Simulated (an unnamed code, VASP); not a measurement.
Cs2NaYBr6: results and run times by method

The system is a crystal of composition Cs2NaYBr6.

Starting cell: 10 atoms, space group Fm-3m, edges of 7.994 Å, angles of 60°, 36.12 Å³ per atom. Relaxations of cell and atoms, computed with the unnamed code. Settings: a 4×4×4 k mesh; no spin polarisation.

Method  Basis                         Relaxed volume (Å³/atom)  Gap (eV)  Wall time  Hardware
PBE     PAW, 420 eV                   38.03                     4.24      60 s       1 thread, Arm Neoverse V2
r²SCAN  PAW (an earlier set), 500 eV  36.37                     4.72      19 s       4 threads, Intel Xeon Platinum 8488C (Sapphire Rapids)

No ratio is drawn from the two times, since the runs differ in hardware and settings.

Another cell: 10 atoms, space group Fm-3m, edges of 7.874 Å, angles of 60°, 34.52 Å³ per atom. Single point with forces and stress, run with VASP 6.6.1. Settings: plane waves to 400 eV with PAW (Br, Cs_sv, Na_pv, Y_sv); a 2×2×2 k mesh; no spin polarisation; HSE06 (PRECFOCK = Fast) with 1 MPI rank on an AMD EPYC 7R13 (Zen 3). Result: gap 5.56 eV, pressure 2.0 GPa, largest force 0.335 eV/Å.

HSE06 includes a first step with PBE.

Each step of the HSE06 run was launched with:
    mpirun -np 1 vasp_std > vasp.out

Each time is the wall time of a single run on a host shared with other jobs, which makes it rough. The times of the unnamed code are those of a development build of December 2026. Gaps are read on the k mesh, which can miss the band edges. Results belong to these settings; their convergence is not shown here.
